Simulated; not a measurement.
# Timings for C2H4LiO2: HF and r²SCAN

C2H4LiO2 has 9 atoms, and is taken here as neutral and with spin multiplicity 2. A run at the r²SCAN-D4/def2-SVP level (85 basis functions) needed 2.7 s, on 2 threads of an Arm Neoverse V1. Every run below took under ten seconds.

Neighbour distances include: C–O 1.27 to 1.49 Å, C–C 1.31 Å, Li–O 1.72 to 1.85 Å, Li–C 2.25 to 2.43 Å. No bond of normal length joins C2H2LiO2, H and H, which come within 0.81 Å. Single points, computed with an electronic-structure code. Settings: unrestricted. Hardware for each run: 2 threads of an Arm Neoverse V1.
- r²SCAN-D4 (def2-SVP, 85 functions; no search from other starts): 2.7 s; energy −236.21110 hartree
- HF (STO-3G, 29 functions): 0.28 s; energy −232.06454 hartree

No ratio is drawn from the two times, since the runs differ in settings.

The r²SCAN-D4/def2-SVP run was launched with `dft run input.yaml --threads 2 --pin off --max-ram 4350MiB --events-out events.jsonl --progress --plain --runs-dir runs`.

Each time is the wall time of a single run on a shared host, where other jobs can slow it. The program was a development build of December 2026, and later builds may differ in speed. Unless noted, its times include a search for a lower state from other starts. Results belong to these settings; their convergence is not shown here.
